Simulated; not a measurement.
Sn10H16O4: results and run times by method

Sn10H16O4 has 30 atoms, and is taken here with a charge of −1 and with spin multiplicity 2. A run at the PBE0-D4/def2-TZVP level (720 basis functions) took 16 s, on one NVIDIA H100 GPU and 2 threads of an AMD EPYC 7R13 (Zen 3). Every run below took under a minute.

Neighbour distances: Sn–Sn 2.83 to 2.92 Å, Sn–O 2.04 to 2.49 Å, Sn–H 1.73 to 1.76 Å, O–H 0.98 Å. Single points, computed with an electronic-structure code. Settings: def2-TZVP (720 functions); unrestricted; no search from other starts; density fitting; core potential. Each one ran with one NVIDIA H100 GPU and 2 threads of an AMD EPYC 7R13 (Zen 3).

Method   Energy (hartree)  Wall time  Notes
LDA      −2448.44028       6.5 s      started from an earlier run
PBE-D4   −2453.69407       10 s       started from an earlier run
PBE0-D4  −2453.76502       16 s

No ratio to PBE-D4 is drawn for PBE0-D4, since the runs differ in settings.

The PBE0-D4 run was launched with:
    dft run in.yaml --threads 2 --pin off --events-out ev --progress --plain --max-ram 22528MiB --backend cuda --devices 0, --max-vram 18GiB

Each time is the wall time of a single run on a host shared with other jobs, which makes it rough. Other jobs may have used the GPU too. The times of the program are those of a development build of December 2026. Results belong to these settings; their convergence is not shown here.
